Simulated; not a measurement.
# B4N4 at 6 levels of theory: results, times and hardware

B4N4 has 8 atoms, and is taken here as neutral and with spin multiplicity 1. A run at the CCSD(T)/def2-TZVPP level (248 basis functions) took 6.5 min, on 4 threads of an Arm Neoverse V2, building on an earlier run. Every run below took under ten minutes.

Neighbour distances: N–N 1.55 Å, B–N 1.29 to 1.56 Å, B–B 1.65 to 2.08 Å. Single points, run with an electronic-structure code. Settings: no search from other starts; started from an earlier run. Each run used 4 threads of an Arm Neoverse V2.
- BLYP-D4 (def2-TZVP, 248 functions): 1.9 s; energy −318.44398 hartree, HOMO–LUMO gap 1.91 eV
- PBE-D4 (def2-TZVP, 248 functions; also forces): 2.2 s; energy −318.10728 hartree, HOMO–LUMO gap 1.93 eV, dipole 2.95 D
- r²SCAN-D4 (def2-TZVP, 248 functions): 3.4 s; energy −318.31384 hartree, HOMO–LUMO gap 2.21 eV
- HF (def2-TZVP, 248 functions): 1.3 s; energy −316.60305 hartree, HOMO–LUMO gap 9.88 eV
- PBE0-D4 (def2-TZVP, 248 functions): 3.0 s; energy −318.10644 hartree, HOMO–LUMO gap 3.91 eV
- CCSD(T) (def2-TZVPP, 248 functions; 8 frozen orbitals): 6.5 min; energy −317.79365 hartree, correlation energy −1.19059 hartree

No ratio to PBE-D4/def2-TZVP is drawn for r²SCAN-D4/def2-TZVP, PBE0-D4/def2-TZVP or CCSD(T)/def2-TZVPP, since the runs differ in settings.

The CCSD(T)/def2-TZVPP run was launched with `dft run in.yaml --threads 4 --pin off --events-out ev --progress --plain --max-ram 4787MiB`.

Each time is the wall time of a single run on a shared host, where other jobs can slow it. The program was a development build of December 2026, and later builds may differ in speed. The results hold for the settings shown, and need not be converged.
